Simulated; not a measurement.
# Timings for C8H24Ge3: PBE and PBE0

C8H24Ge3 has 35 atoms, and is taken here with a charge of +1 and with spin multiplicity 2. A run at the PBE0-D4/def2-SVP level (328 basis functions) took 46 s, on 4 threads of an Arm Neoverse V1. Every run below took under a minute.

Neighbour distances: Ge–Ge 2.43 Å, Ge–C 1.97 Å, C–H 1.10 Å. Single points, run with an electronic-structure code. Settings: def2-SVP (328 functions); unrestricted; no search from other starts. Each one ran with 4 threads of an Arm Neoverse V1.
- PBE-D4 (started from an earlier run): 21 s; energy −6547.70595 hartree
- PBE0-D4: 46 s; energy −6547.94311 hartree

No cost ratio is given, since the runs differ in settings.

The PBE0-D4 run was launched with `dft run in.yaml --threads 4 --pin off --events-out ev --progress --plain --max-ram 6963MiB`.

Times are wall-clock times, each measured once on a host shared with other jobs, which makes it rough. The program was a development build of December 2026, and later builds may differ in speed. The results hold for the settings shown, and need not be converged.
